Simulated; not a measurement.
How long does r²SCAN take for CsBr?

The system is a periodic cell of composition CsBr. A relaxation of cell and atoms at the r²SCAN+rVV10 level (4 atoms, 6×6×6 k mesh) took 2.4 min, on 2 threads of an AMD EPYC 7R43 (Zen 3).

Starting cell: 4 atoms, edges of 8.964, 8.964 and 5.684 Å, angles of 129.3°, 129.3° and 28.9°, 41.75 Å³ per atom. Relaxation of cell and atoms, computed with an electronic-structure code. Further output: fields on a grid. Settings: plane waves to 500 eV with PAW; a 6×6×6 k mesh; no spin polarisation. r²SCAN+rVV10 took 2.4 min on 2 threads of an AMD EPYC 7R43 (Zen 3). Result: relaxed volume 42.13 Å³/atom, gap 4.98 eV.

Starting cell: 8 atoms, edges of 9.079, 9.060 and 11.470 Å, angles of 129°, 129° and 28.4°, 42.74 Å³ per atom. Relaxation of cell and atoms, run with an electronic-structure code. Settings: plane waves to 420 eV with PAW; a 4×4×2 k mesh; no spin polarisation. PBEsol took 48 s on 2 threads of an AMD EPYC 7R43 (Zen 3). Result: relaxed volume 41.68 Å³/atom, gap 4.32 eV.

The r²SCAN+rVV10 run was launched with:
    dft run input.yaml --threads 2 --pin off --max-ram 2211MiB --backend cpu --events-out ev --progress --plain --runs-dir out

Each time is the wall time of a single run on a shared host, where other jobs can slow it. The program was a development build of December 2026, and later builds may differ in speed. Gaps are read on the k mesh, which can miss the band edges. Results belong to these settings; their convergence is not shown here.
